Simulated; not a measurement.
Timings for CH2AlSi: HF and r²SCAN

CH2AlSi (SMILES C#[Si][AlH]) has 5 atoms, and is taken here as neutral and with spin multiplicity 2. A run at the r²SCAN-D4/def2-SVP level (60 basis functions) needed 4.5 s, on 1 thread of an Arm Neoverse V1. Every run below took under ten seconds.

Neighbour distances: Al–Si 2.43 Å, Si–C 1.71 Å, Al–H 1.67 Å, C–H 1.07 Å. Single points, run with an electronic-structure code. Settings: unrestricted. Each one ran with 1 thread of an Arm Neoverse V1.

Method     Basis                    Energy (hartree)  Wall time  Notes
r²SCAN-D4  def2-SVP (60 functions)  −570.76088        4.5 s      no search from other starts
HF         STO-3G (25 functions)    −562.92850        0.46 s

No cost ratio is given, since the runs differ in settings. ⟨S²⟩ of the unrestricted determinant reaches 2.25, against 0.75 for a pure spin state.

The r²SCAN-D4/def2-SVP run was launched with:
    dft run input.yaml --threads 1 --pin off --max-ram 2610MiB --events-out events.jsonl --progress --plain --runs-dir runs

Each time is the wall time of a single run on a shared host, where other jobs can slow it. The times of the program are those of a development build of December 2026. Unless noted, its times include a search for a lower state from other starts. Results belong to these settings; their convergence is not shown here.
